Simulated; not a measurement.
# What HF and r²SCAN cost for CH2FOS

CH2FOS (SMILES FCO[S]) has 6 atoms, and is taken here as neutral and with spin multiplicity 2. A run at the r²SCAN-D4/def2-SVP level (70 basis functions) needed 3.3 s, on 1 thread of an Arm Neoverse V1.

Neighbour distances: S–O 1.62 Å, C–F 1.35 Å, C–O 1.39 Å, C–H 1.10 Å. Single points, run with an electronic-structure code. Settings: unrestricted. Hardware for each run: 1 thread of an Arm Neoverse V1.

| Method | Basis | Energy (hartree) | Wall time | Notes |
| --- | --- | --- | --- | --- |
| r²SCAN-D4 | def2-SVP (70 functions) | −612.07117 | 3.3 s | no search from other starts |
| HF | STO-3G (26 functions) | −603.57207 | 0.30 s |  |

No cost ratio is given, since the runs differ in settings.

The r²SCAN-D4/def2-SVP run was launched with `dft run input.yaml --threads 1 --pin off --max-ram 2610MiB --events-out events.jsonl --progress --plain --runs-dir runs`.

Times are wall-clock times, each measured once on a shared host, where other jobs can slow it. The program was a development build of December 2026, and later builds may differ in speed. Unless noted, its times include a search for a lower state from other starts. The results hold for the settings shown, and need not be converged.
